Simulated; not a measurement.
What PBE and MP2 cost for BSiH3O2F

BSiH3O2F has 8 atoms, and is taken here as neutral and with spin multiplicity 2. A run at the MP2/def2-SVP level (89 basis functions) finished in 1.3 s, on 1 thread of an Intel Xeon 6975P-C (Granite Rapids). Every run below took under ten seconds.

Neighbour distances include: Si–O 1.68 Å, B–F 1.34 Å, B–O 1.35 to 1.36 Å, Si–H 1.49 to 1.50 Å. Single points, run with an electronic-structure code. Settings: def2-SVP (89 functions); unrestricted. Each run used 1 thread of an Intel Xeon 6975P-C (Granite Rapids).

Method  Energy (hartree)  Correlation energy (hartree)  Wall time  Notes
PBE     −565.84013        –                             2.5 s
HF      −564.39983        –                             1.1 s
B3LYP   −566.31161        –                             2.5 s
MP2     −565.10667        −0.70684                      1.3 s      9 frozen orbitals

No ratio to PBE is drawn for B3LYP or MP2, because of searches for a lower state.

The MP2 run was launched with:
    dft run input.yaml --threads 1 --pin off --max-ram 3480MiB --events-out events.jsonl --progress --plain --runs-dir runs

Each time is the wall time of a single run on a shared host, where other jobs can slow it. The times of the program are those of a development build of December 2026. Unless noted, its times include a search for a lower state from other starts. Results belong to these settings; their convergence is not shown here.
